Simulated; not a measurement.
The cost of calculations on ZnSi11O24

The system is a supercell of composition ZnSi11O24 with a charge of −2 per cell. A run at the HSE06 level (36 atoms, 1×1×1 shifted k mesh) finished in 21 s, on 8 threads of an Intel Xeon Platinum 8375C (Ice Lake), building on an earlier run. Every run below took under a minute.

Cell: 36 atoms, edges of 7.454, 7.454 and 10.042 Å, angles of 70.3°, 70.3° and 71.4°, 13.36 Å³ per atom. Single points with forces, run with an electronic-structure code. Settings: a 1×1×1 shifted k mesh; no spin polarisation. Each run used 8 threads of an Intel Xeon Platinum 8375C (Ice Lake).

Method  Basis                         Gap (eV)  Largest force (eV/Å)  Wall time  Notes
PBE     PAW (an earlier set), 550 eV  4.65      0.028                 3.8 s
r²SCAN  PAW (an earlier set), 500 eV  5.20      0.425                 4.9 s
HSE06   PAW (an earlier set), 420 eV  6.48      0.641                 21 s       started from an earlier run; also populations and analysis of states

No ratio to PBE is drawn for r²SCAN or HSE06, since the runs differ in settings.

The HSE06 run was launched with:
    dft run input.yaml --threads 8 --pin off --max-ram 19783MiB --backend cpu --events-out ev --progress --plain --runs-dir out

Times are wall-clock times, each measured once on a shared host, where other jobs can slow it. The program was a development build of December 2026, and later builds may differ in speed. Gaps lie between the cell's highest filled and lowest empty level on the k mesh. The 1×1×1 mesh is coarse, and a denser one would cost more. The results hold for the settings shown, and need not be converged.
